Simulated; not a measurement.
# How long does CCSD(T) take for C2H9GaN2Si?

C2H9GaN2Si (SMILES CC#[N+][GaH2-][NH][SiH3]) has 15 atoms, and is taken here as neutral and with spin multiplicity 1. A run at the CCSD(T)/def2-SVP level (151 basis functions) took 37 s, on 4 threads of an Arm Neoverse V1. Every run below took under a minute.

Neighbour distances include: Ga–N 1.89 to 2.22 Å, Si–N 1.73 Å, C–N 1.17 Å, C–C 1.45 Å. Single points, computed with an electronic-structure code. Hardware for each run: 4 threads of an Arm Neoverse V1.

| Method | Basis | Energy (hartree) | Correlation energy (hartree) | Wall time | Notes |
| --- | --- | --- | --- | --- | --- |
| MP2 | def2-TZVPP (340 functions) | −2403.27806 | −1.10495 | 10 s | 18 frozen orbitals |
| CCSD(T) | def2-SVP (151 functions) | −2402.61114 | −1.00972 | 37 s | 18 frozen orbitals |

No ratio is drawn from the two times, since the runs differ in settings.

Another geometry was used too. Neighbour distances include: Ga–N 1.85 to 2.08 Å, Si–N 1.73 Å, C–N 1.15 Å, C–C 1.42 Å. Single point, computed with an electronic-structure code. Settings: def2-SVP (151 functions); no search from other starts. r²SCAN-D4 took 2.4 s on 4 threads of an Arm Neoverse V1. Result: energy −2404.86288 hartree.

The CCSD(T)/def2-SVP run was launched with `dft run input.yaml --threads 4 --pin off --max-ram 7830MiB --events-out events.jsonl --progress --plain --runs-dir runs`.

Times are wall-clock times, each measured once on a shared host, where other jobs can slow it. The program was a development build of December 2026, and later builds may differ in speed. Unless noted, its times include a search for a lower state from other starts. The results hold for the settings shown, and need not be converged.
